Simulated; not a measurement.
# Pd27H at 2 levels of theory: results, times and hardware

The system is a supercell of composition Pd27H. A relaxation of the atoms at the r²SCAN level (28 atoms, 6×6×6 k mesh) finished in 11 min, on 4 threads of an Arm Neoverse V1.

Starting cell: 28 atoms, edges of 8.289 Å, angles of 60°, 14.38 Å³ per atom. Relaxation of the atoms, run with an electronic-structure code. Settings: plane waves to 500 eV with PAW; a 6×6×6 k mesh; no spin polarisation. r²SCAN took 11 min on 4 threads of an Arm Neoverse V1. Result: no gap.

Another structure of this composition, at the start: 28 atoms, edges of 8.218 Å, angles of 60°, 14.01 Å³ per atom. Relaxation of the atoms, run with an electronic-structure code. Settings: plane waves to 420 eV with PAW; a 6×6×6 k mesh; no spin polarisation. PBEsol took 2.5 min on 4 threads of an Arm Neoverse V1. Result: no gap.

The r²SCAN run was launched with `dft run input.yaml --threads 4 --pin off --max-ram 12288MiB --backend cpu --events-out ev --progress --plain --runs-dir out`.

Each time is the wall time of a single run on a shared host, where other jobs can slow it. The program was a development build of December 2026, and later builds may differ in speed. Results belong to these settings; their convergence is not shown here.
